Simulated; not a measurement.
# The cost of calculations on Mg32HSe32

The system is a supercell of composition Mg32HSe32. A run at the HSE06 level (65 atoms, 1×1×1 shifted k mesh) took 93 s, on one NVIDIA GB300 GPU and 8 threads of an Arm Neoverse V2. Every run below took under five minutes.

Cell: 65 atoms, edges of 10.899 Å, angles of 90°, 19.92 Å³ per atom. Single point with forces, populations and analysis of states, run with an electronic-structure code. Settings: plane waves to 420 eV with PAW; a 1×1×1 shifted k mesh; spin-polarised; symmetry off. HSE06 took 93 s on one NVIDIA GB300 GPU and 8 threads of an Arm Neoverse V2. Result: largest force 0.043 eV/Å.

At one k point in this cell, the results of HSE06 may be off.

Another structure of this composition, at the start: 65 atoms, edges of 11.874 Å, angles of 90°, 25.76 Å³ per atom. Relaxation of the atoms, computed with an electronic-structure code. Further output: populations. Settings: plane waves to 420 eV with PAW; a 1×1×1 shifted k mesh; spin-polarised; symmetry off. PBEsol took 7.1 s on one NVIDIA GB200 GPU and 8 threads of an Arm Neoverse V2. Result: gap 0.78 eV, net moment 1.00 μB.

The HSE06 run was launched with `dft run in.yaml --threads 8 --pin off --max-ram 118750MiB --runs-dir r --events-out ev --progress --plain --backend cuda --devices 0,`.

Each time is the wall time of a single run on a shared host, where other jobs can slow it. Other jobs may have used the GPU too. The times of the program are those of a development build of December 2026. With spin, its times can include a search for a lower state. Gaps lie between the cell's highest filled and lowest empty level on the k mesh. Results belong to these settings; their convergence is not shown here.
